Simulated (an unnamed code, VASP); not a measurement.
# The cost of calculations on Hg2SnTe4

The system is a crystal of composition Hg2SnTe4. A relaxation of cell and atoms at the r²SCAN+rVV10 level (7 atoms, 6×6×6 k mesh) took 2.8 min in the unnamed code, on 4 threads of an Arm Neoverse V1.

Starting cell: 7 atoms, space group I-42m, edges of 7.559 Å, angles of 130.9°, 130.9° and 72°, 34.48 Å³ per atom. Relaxation of cell and atoms, run with the unnamed code. Settings: plane waves to 500 eV with PAW; a 6×6×6 k mesh; no spin polarisation. r²SCAN+rVV10 took 2.8 min on 4 threads of an Arm Neoverse V1. Result: relaxed volume 35.21 Å³/atom, gap 0.54 eV.

The cell is the same as at the start above. Single point with forces, stress and fields on a grid, computed with VASP 6.6.1. Settings: plane waves to 500 eV with PAW (Hg, Sn_d, Te); a 6×6×6 k mesh; no spin polarisation; PBEsol, with 1 MPI rank on an AMD EPYC (Zen 5). Result: gap 0.06 eV, pressure 0.1 GPa, largest force 0.023 eV/Å.

The r²SCAN+rVV10 run was launched with `dft run input.yaml --threads 4 --pin off --max-ram 4608MiB --backend cpu --events-out ev --progress --plain --runs-dir out`.

Each time is the wall time of a single run on a shared host, where other jobs can slow it. The unnamed code was a development build of December 2026, and later builds may differ in speed. Gaps are read on the k mesh, which can miss the band edges. The results hold for the settings shown, and need not be converged.
